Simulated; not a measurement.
# C3H12NPSi at 2 levels of theory: results, times and hardware

C3H12NPSi (SMILES CC[Si](C)(N)P) has 18 atoms, and is taken here as neutral and with spin multiplicity 3, which need not be its ground state. A run at the PBE0/def2-SVPD level (224 basis functions) finished in 70 s, on 2 threads of an Intel Xeon at 2.7 GHz.

Neighbour distances include: Si–P 2.29 Å, Si–N 1.74 Å, Si–C 1.90 Å, C–C 1.53 Å. Single point, run with an electronic-structure code. Settings: def2-SVPD (224 functions); unrestricted. PBE0 took 70 s on 2 threads of an Intel Xeon at 2.7 GHz. Result: energy −806.22213 hartree.

Another geometry was used too. Neighbour distances include: Si–P 2.26 Å, Si–N 1.73 Å, Si–C 1.92 Å, C–C 1.52 Å. Single point, computed with an electronic-structure code. Settings: def2-SVP (152 functions); unrestricted; no search from other starts. r²SCAN-D4 took 10 s on 2 threads of an Intel Xeon at 2.7 GHz. Result: energy −806.48789 hartree.

The PBE0/def2-SVPD run was launched with `dft run input.yaml --threads 2 --pin off --max-ram 5220MiB --events-out events.jsonl --progress --plain --runs-dir runs`.

Each time is the wall time of a single run on a host shared with other jobs, which makes it rough. The times of the program are those of a development build of December 2026. Unless noted, its times include a search for a lower state from other starts. Results belong to these settings; their convergence is not shown here.
